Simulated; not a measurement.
# The cost of calculations on ScNi2

The system is a crystal of composition ScNi2. A relaxation of cell and atoms at the r²SCAN level (6 atoms, 10×10×10 k mesh) finished in 2.1 min, on 1 thread of an Arm Neoverse V2. Every run below took under five minutes.

Starting cell: 6 atoms, space group Fd-3m, edges of 4.892 Å, angles of 60°, 13.80 Å³ per atom. Relaxations of cell and atoms, computed with an electronic-structure code. Settings: a 10×10×10 k mesh; no spin polarisation. Hardware for each run: 1 thread of an Arm Neoverse V2.

| Method | Basis | Relaxed volume (Å³/atom) | Gap (eV) | Wall time |
| --- | --- | --- | --- | --- |
| PBE | PAW, 420 eV | 13.78 | none | 40 s |
| r²SCAN | PAW, 500 eV | 13.38 | none | 2.1 min |

No cost ratio is given, since the runs differ in settings.

The r²SCAN run was launched with `dft run input.yaml --threads 1 --pin off --max-ram 2560MiB --backend cpu --events-out ev --progress --plain --runs-dir out`.

Each time is the wall time of a single run on a shared host, where other jobs can slow it. The program was a development build of December 2026, and later builds may differ in speed. The results hold for the settings shown, and need not be converged.
